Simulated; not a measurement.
# Timings for Pb2O6: PBE, CCSD(T) and more

Pb2O6 has 8 atoms, and is taken here as neutral and with spin multiplicity 1. A run at the CCSD(T)/def2-SVP level (136 basis functions) took 53 s, on 4 threads of an Arm Neoverse V2, building on an earlier run. Every run below took under a minute.

Neighbour distances: Pb–Pb 3.45 Å, Pb–O 2.29 to 2.62 Å, O–O 1.38 to 1.55 Å. Single points, computed with an electronic-structure code. Settings: no search from other starts; core potential; started from an earlier run. Hardware for each run: 4 threads of an Arm Neoverse V2.
- PBE-D4 (def2-TZVP, 286 functions; also forces): 4.6 s; energy −836.72553 hartree, HOMO–LUMO gap 1.77 eV, dipole 1.79 D
- r²SCAN-D4 (def2-TZVP, 286 functions): 8.5 s; energy −837.04445 hartree, HOMO–LUMO gap 2.22 eV
- CAM-B3LYP-D4 (def2-TZVP, 286 functions): 8.5 s; energy −836.85328 hartree, HOMO–LUMO gap 6.31 eV
- PBE0-D4 (def2-TZVP, 286 functions): 8.0 s; energy −836.57962 hartree, HOMO–LUMO gap 4.01 eV
- PBE-QIDH (def2-TZVP, 286 functions; 14 frozen orbitals): 15 s; energy −836.03359 hartree
- CCSD(T) (def2-SVP, 136 functions; 14 frozen orbitals): 53 s; energy −833.51534 hartree, correlation energy −1.40202 hartree

No ratio to PBE-D4/def2-TZVP is drawn for the higher levels, since the runs differ in settings.

The CCSD(T)/def2-SVP run was launched with `dft run in.yaml --threads 4 --pin off --events-out ev --progress --plain --max-ram 4787MiB`.

Times are wall-clock times, each measured once on a host shared with other jobs, which makes it rough. The program was a development build of December 2026, and later builds may differ in speed. Results belong to these settings; their convergence is not shown here.
